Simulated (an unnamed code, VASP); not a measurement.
# Timings for SrCrF6: PBE and more

The system is a crystal of composition SrCrF6.

Cell: 8 atoms, space group R-3m, edges of 4.699 Å, angles of 98.3°, 12.52 Å³ per atom. Single points with forces and stress, computed with the unnamed code. Settings: a 6×6×6 k mesh; spin-polarised.

| Method | Basis | Gap (eV) | Pressure (GPa) | Largest force (eV/Å) | Net moment (μB) | Wall time | Hardware | Notes |
| --- | --- | --- | --- | --- | --- | --- | --- | --- |
| PBE | all-electron LAPW | none | 6.6 | 1.108 | 2.00 | 23 s | 32 threads, Arm Neoverse N1 |  |
| r²SCAN | PAW, 500 eV | 0.39 | 2.3 | 1.106 | 2.00 | 15 min | 2 threads, AMD EPYC (Zen 3) | also Bader charges, populations and fields on a grid |

No ratio is drawn from the two times, since the runs differ in hardware and settings. The forces show that the atoms are well away from equilibrium.

Another cell: 8 atoms, space group R-3m, edges of 4.654 Å, angles of 98.3°, 12.16 Å³ per atom. Single point with forces and stress, run with VASP 6.6.1. Settings: plane waves to 520 eV with PAW (Cr_pv, F, Sr_sv); a 2×2×2 k mesh; no spin polarisation; HSE06 with 1 MPI rank on an AMD EPYC 7R13 (Zen 3). Result: gap 2.64 eV, pressure 6.1 GPa, largest force 0.925 eV/Å.

The forces show that the atoms are well away from equilibrium.

Starting cell: 8 atoms, space group R-3m, edges of 4.689 Å, angles of 98.3°, 12.44 Å³ per atom. Relaxation of the atoms, computed with the unnamed code. Further output: DOS, Bader charges, populations and fields on a grid. Settings: plane waves to 500 eV with PAW; a 5×5×5 k mesh; spin-polarised; symmetry off; started from an earlier run. r²SCAN+U (U = 2.34 eV on Cr) took 19 min on 2 threads of an Arm Neoverse V1. Result: gap 1.36 eV, net moment 2.00 μB.

Each step of the HSE06 run was launched with `mpirun -np 1 vasp_std > vasp.out`.

Each time is the wall time of a single run, in some cases on a host shared with other jobs. The unnamed code was a development build of December 2026, and later builds may differ in speed. With spin, its times can include a search for a lower state. Gaps are read on the k mesh, which can miss the band edges. Results belong to these settings; their convergence is not shown here.
